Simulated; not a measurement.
Mo16S32O2 at 3 levels of theory: results, times and hardware

The system is a slab of composition Mo16S32O2. A run at the r²SCAN level (50 atoms, 1×1×1 k mesh) needed 16 s, on one NVIDIA H100 GPU and 4 threads of an AMD EPYC 7R13 (Zen 3). Every run below took under a minute.

Cell: 50 atoms, edges of 12.640, 12.640 and 18.630 Å, angles of 90°, 90° and 120°. Single points with forces, run with an electronic-structure code. Settings: a 1×1×1 k mesh; no spin polarisation. Hardware for each run: one NVIDIA H100 GPU and 4 threads of an AMD EPYC 7R13 (Zen 3).

Method  Basis        Gap (eV)  Largest force (eV/Å)  Wall time
PBE     PAW, 420 eV  none      0.110                 3.6 s
PBEsol  PAW, 420 eV  none      0.620                 8.3 s
r²SCAN  PAW, 500 eV  none      0.796                 16 s

No ratio to PBE is drawn for r²SCAN, since the runs differ in settings.

Each time is the wall time of a single run on a shared host, where other jobs can slow it. Other jobs may have used the GPU too. The program was a development build of December 2026, and later builds may differ in speed. The 1×1×1 mesh is coarse, and a denser one would cost more. Results belong to these settings; their convergence is not shown here.
